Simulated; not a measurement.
# CLiSi2: results and run times by method

CLiSi2 (SMILES [Li][C-]=[Si]=[Si]) has 4 atoms, and is taken here with a charge of −1 and with spin multiplicity 3, which need not be its ground state. A run at the r²SCAN-D4/def2-SVPD level (80 basis functions) finished in 9.6 s, on 1 thread of an Intel Xeon at 2.5 GHz (Skylake/Cascade Lake). Every run below took under a minute.

Neighbour distances: Si–Si 2.15 Å, Si–C 1.75 Å, Li–C 1.85 Å. Single points, run with an electronic-structure code. Settings: unrestricted. Each run used 1 thread of an Intel Xeon at 2.5 GHz (Skylake/Cascade Lake).

| Method | Basis | Energy (hartree) | Wall time | Notes |
| --- | --- | --- | --- | --- |
| r²SCAN-D4 | def2-SVPD (80 functions) | −624.18831 | 9.6 s | no search from other starts |
| HF | STO-3G (28 functions) | −615.61954 | 9.9 s |  |

No ratio is drawn from the two times, since the runs differ in settings. ⟨S²⟩ of the unrestricted determinant reaches 3.19, against 2.00 for a pure spin state. A busy host probably lengthened the run of HF/STO-3G.

The r²SCAN-D4/def2-SVPD run was launched with `dft run input.yaml --threads 1 --pin off --max-ram 2610MiB --events-out events.jsonl --progress --plain --runs-dir runs`.

Each time is the wall time of a single run on a shared host, where other jobs can slow it. The program was a development build of December 2026, and later builds may differ in speed. Unless noted, its times include a search for a lower state from other starts. The results hold for the settings shown, and need not be converged.
